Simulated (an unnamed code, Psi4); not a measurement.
# C2H6S2: results and run times by method

C2H6S2 has 10 atoms, and is taken here with a charge of +1 and with spin multiplicity 2.

Neighbour distances: C–S 1.81 Å, C–C 1.51 Å, S–H 1.34 Å, C–H 1.09 Å. Single points, run with Psi4 1.11. Settings: cc-pVDZ (94 functions); unrestricted.

| Method | Energy (hartree) | Correlation energy (hartree) | Wall time | Hardware | Notes |
| --- | --- | --- | --- | --- | --- |
| PBE | −875.43654 | – | 80 s | 1 thread, AMD EPYC 7B13 (Zen 3) | also forces |
| SVWN5 | −872.38841 | – | 56 s | 1 thread, AMD EPYC 7B13 (Zen 3) | also forces |
| r²SCAN | −875.78478 | – | 2.5 min | 1 thread, AMD EPYC 7B13 (Zen 3) | also forces |
| HF | −873.96271 | – | 45 s | 1 thread, Intel Xeon Platinum 8259CL (Cascade Lake) | also forces |
| B3LYP | −875.91831 | – | 66 s | 1 thread, AMD EPYC 7R43 (Zen 3) |  |
| PBE0 | −875.50765 | – | 48 s | 1 thread, AMD EPYC 7B13 (Zen 3) |  |
| ωB97M-V | −875.76769 | – | 5.7 min | 1 thread, AMD EPYC 7B13 (Zen 3) |  |
| B2PLYP | −875.50112 | – | 57 s | 1 thread, AMD EPYC 7B13 (Zen 3) | 12 frozen orbitals; density fitting for correlation |
| MP2 | −874.52128 | −0.55858 | 27 s | 1 thread, Intel Xeon Platinum 8259CL (Cascade Lake) | 12 frozen orbitals |

With matching settings and hardware, r²SCAN took about 2.7 times as long as SVWN5. No ratio to SVWN5 is drawn for the other higher levels, since the runs differ in hardware or settings.

The geometry is the same as above. Single points, computed with the unnamed code. Settings: unrestricted.

| Method | Basis | Energy (hartree) | Correlation energy (hartree) | Notes |
| --- | --- | --- | --- | --- |
| HF | cc-pVDZ (94 functions) | −873.98500 | – |  |
| B3LYP | 6-31G* (80 functions) | −875.87303 | – |  |
| MP2 | cc-pVDZ (94 functions) | −874.51386 | −0.52886 | 12 frozen orbitals |
| CCSD(T) | cc-pVDZ (94 functions) | −874.59505 | −0.61005 | 12 frozen orbitals |

No ratio to HF/cc-pVDZ is drawn for B3LYP/6-31G*, MP2/cc-pVDZ or CCSD(T)/cc-pVDZ, since the runs differ in hardware or settings. MP2/cc-pVDZ gives 87 % of the correlation energy of CCSD(T)/cc-pVDZ.

The CCSD(T)/cc-pVDZ run was launched with `dft run job.yaml --threads 1 --pin off --max-ram 2610MiB --events-out events.jsonl --progress --plain --runs-dir runs`.

Each time is the wall time of a single run on a host shared with other jobs, which makes it rough. The results hold for the settings shown, and need not be converged.
